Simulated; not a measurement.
# Timings for CCl: PBE, CCSD(T) and more

CCl has 2 atoms, and is taken here as neutral and with spin multiplicity 4, which need not be its ground state. A run at the CCSD(T)/def2-QZVPP level (127 basis functions) finished in 3.8 s, on 4 threads of an AMD EPYC 9B14. Every run below took under five minutes.

Neighbour distances: C–Cl 1.64 Å. Single points, run with an electronic-structure code.

| Method | Basis | Energy (hartree) | Correlation energy (hartree) | Dipole (D) | Wall time | Hardware | Notes |
| --- | --- | --- | --- | --- | --- | --- | --- |
| PBE | 6-31G (22 functions) | −497.74935 | – | – | 0.42 s | 1 thread, Arm Neoverse V1 | unrestricted |
| r²SCAN | 6-31G (22 functions) | −497.94947 | – | 0.26 | 1.2 s | 1 thread, Arm Neoverse V1 | unrestricted; also forces |
| HF | 6-31G (22 functions) | −497.12486 | – | – | 0.15 s | 1 thread, Arm Neoverse V1 | unrestricted |
| B3LYP | 6-31G (22 functions) | −497.99904 | – | – | 0.51 s | 1 thread, Arm Neoverse V1 | unrestricted |
| CAM-B3LYP | 6-31G (22 functions) | −497.97480 | – | – | 0.60 s | 1 thread, Arm Neoverse V1 | unrestricted |
| ωB97M-V | 6-31G (22 functions) | −497.94555 | – | 0.10 | 2.5 s | 1 thread, Arm Neoverse V1 | unrestricted; also forces |
| B2PLYP | 6-31G (22 functions) | −497.76365 | – | – | 0.60 s | 1 thread, Arm Neoverse V1 | 6 frozen orbitals; unrestricted |
| MP2 | 6-31G (22 functions) | −497.19771 | −0.07285 | – | 0.15 s | 1 thread, Arm Neoverse V1 | no frozen orbitals; unrestricted |
| RPA@PBE | 6-31G (22 functions) | −497.25019 | −0.14040 | – | 0.48 s | 1 thread, Arm Neoverse V1 | 6 frozen orbitals; unrestricted |
| CCSD(T) | 6-31G (22 functions) | −497.20958 | −0.08473 | – | 0.54 s | 1 thread, Arm Neoverse V1 | 6 frozen orbitals; unrestricted; also forces |
| CCSD(T) | def2-QZVPP (127 functions) | −497.54560 | −0.32021 | – | 3.8 s | 4 threads, AMD EPYC 9B14 | 6 frozen orbitals; unrestricted |
| CCSDT(Q) | 6-31G (22 functions) | −497.20998 | −0.08512 | – | 3.1 s | 1 thread, Arm Neoverse V1 | 6 frozen orbitals; unrestricted |
| CCSDTQ | 6-31G (22 functions) | −497.20997 | −0.08512 | – | 38 s | 1 thread, Arm Neoverse V1 | 6 frozen orbitals; unrestricted |
| full CI | 6-31G (22 functions) | −497.20994 | – | – | 2.5 min | 1 thread, Arm Neoverse V1 | 6 frozen orbitals; restricted open-shell |

No ratio to PBE/6-31G is drawn for the higher levels, because of different hardware or settings or searches for a lower state. CCSDTQ/6-31G lies 0.39 millihartree below CCSD(T)/6-31G.

The CCSD(T)/def2-QZVPP run was launched with `dft run in.yaml --threads 4 --pin off --events-out ev --progress --plain --max-ram 9574MiB`.

Times are wall-clock times, each measured once on a shared host, where other jobs can slow it. The times of the program are those of a development build of December 2026. Unless noted, its times include a search for a lower state from other starts. The results hold for the settings shown, and need not be converged.
